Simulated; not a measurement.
# Cs2LiCl3: results and run times by method

The system is a crystal of composition Cs2LiCl3. A run at the HSE06 level (12 atoms, 4×4×2 k mesh) finished in 7.5 min, on 8 threads of an Arm Neoverse N1. Every run below took under ten minutes.

Cell: 12 atoms, space group Cmcm, edges of 11.812, 11.812 and 7.751 Å, angles of 90°, 90° and 159.4°, 31.72 Å³ per atom. Single points with forces, stress and bands on a path, run with an electronic-structure code. Settings: no spin polarisation. Each one ran with 8 threads of an Arm Neoverse N1.

| Method | Basis | k mesh | Gap (eV) | Pressure (GPa) | Largest force (eV/Å) | Wall time | Notes |
| --- | --- | --- | --- | --- | --- | --- | --- |
| PBE | PAW, 420 eV | 6×6×4 | 5.26 | 0.6 | 0.030 | 27 s |  |
| r²SCAN | PAW, 500 eV | 6×6×4 | 5.92 | 0.0 | 0.003 | 35 s |  |
| HSE06 | PAW, 420 eV | 4×4×2 | 6.54 | 0.3 | 0.025 | 7.5 min | also fields on a grid |
| PBE0 | PAW, 420 eV | 4×4×2 | 7.27 | 0.3 | 0.022 | 7.5 min |  |

No ratio to PBE is drawn for r²SCAN, HSE06 or PBE0, since the runs differ in settings.

Starting cell: 12 atoms, space group Cmcm, edges of 11.637, 11.637 and 7.637 Å, angles of 90°, 90° and 159.3°, 30.39 Å³ per atom. Relaxation of cell and atoms, run with an electronic-structure code. Further output: fields on a grid. Settings: plane waves to 500 eV with PAW; a 6×6×4 k mesh; no spin polarisation. r²SCAN+rVV10 took 2.4 min on 4 threads of an Arm Neoverse V1. Result: relaxed volume 30.65 Å³/atom, gap 5.89 eV.

The HSE06 run was launched with `dft run input.yaml --threads 8 --pin off --max-ram 11059MiB --backend cpu --events-out ev --progress --plain --runs-dir out`.

Times are wall-clock times, each measured once on a shared host, where other jobs can slow it. The program was a development build of December 2026, and later builds may differ in speed. Gaps are read on the k mesh, which can miss the band edges. The results hold for the settings shown, and need not be converged.
